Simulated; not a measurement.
How long does r²SCAN take for C5H2ClNS?

C5H2ClNS (SMILES C#Cc1cc(Cl)ns1) has 10 atoms, and is taken here as neutral and with spin multiplicity 1. A run at the r²SCAN-D4/def2-SVP level (130 basis functions) finished in 2.4 s, on 2 threads of an Intel Xeon at 2.7 GHz. Every run below took under ten seconds.

Neighbour distances include: C–Cl 1.70 Å, N–S 1.62 Å, C–S 1.74 Å, C–N 1.31 Å. Single points, run with an electronic-structure code. Hardware for each run: 2 threads of an Intel Xeon at 2.7 GHz.

Method     Basis                     Energy (hartree)  Wall time  Notes
r²SCAN-D4  def2-SVP (130 functions)  −1104.14524       2.4 s      no search from other starts
HF         STO-3G (50 functions)     −1089.56316       0.51 s

No ratio is drawn from the two times, since the runs differ in settings.

The r²SCAN-D4/def2-SVP run was launched with:
    dft run input.yaml --threads 2 --pin off --max-ram 4350MiB --events-out events.jsonl --progress --plain --runs-dir runs

Each time is the wall time of a single run on a shared host, where other jobs can slow it. The times of the program are those of a development build of December 2026. Unless noted, its times include a search for a lower state from other starts. Results belong to these settings; their convergence is not shown here.
